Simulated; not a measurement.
# Timings for Ga10As9H26: PBE, B3LYP and more

Ga10As9H26 has 45 atoms, and is taken here as neutral and with spin multiplicity 2. A run at the B3LYP-D4/def2-TZVP level (1068 basis functions) took 30 s, on one NVIDIA H100 GPU and 11 threads of an AMD EPYC 7R13 (Zen 3), building on an earlier run. Every run below took under a minute.

Neighbour distances: Ga–As 2.44 to 2.57 Å, As–H 1.52 to 1.53 Å, Ga–H 1.58 to 1.59 Å. Single points, run with an electronic-structure code. Settings: def2-TZVP (1068 functions); unrestricted; no search from other starts; density fitting. Each run used one NVIDIA H100 GPU and 11 threads of an AMD EPYC 7R13 (Zen 3).
- PBE-D4 (started from an earlier run): 13 s; energy −39381.61139 hartree
- B3LYP-D4 (started from an earlier run): 30 s; energy −39388.53146 hartree
- PBE0-D4: 31 s; energy −39382.61543 hartree

No ratio to PBE-D4 is drawn for B3LYP-D4 or PBE0-D4, because of different settings or a start from an earlier run.

The B3LYP-D4 run was launched with `dft run in.yaml --threads 11 --pin off --events-out ev --progress --plain --max-ram 166912MiB --backend cuda --devices 0, --max-vram 75GiB`.

Times are wall-clock times, each measured once on a host shared with other jobs, which makes it rough. The program was a development build of December 2026, and later builds may differ in speed. Results belong to these settings; their convergence is not shown here.
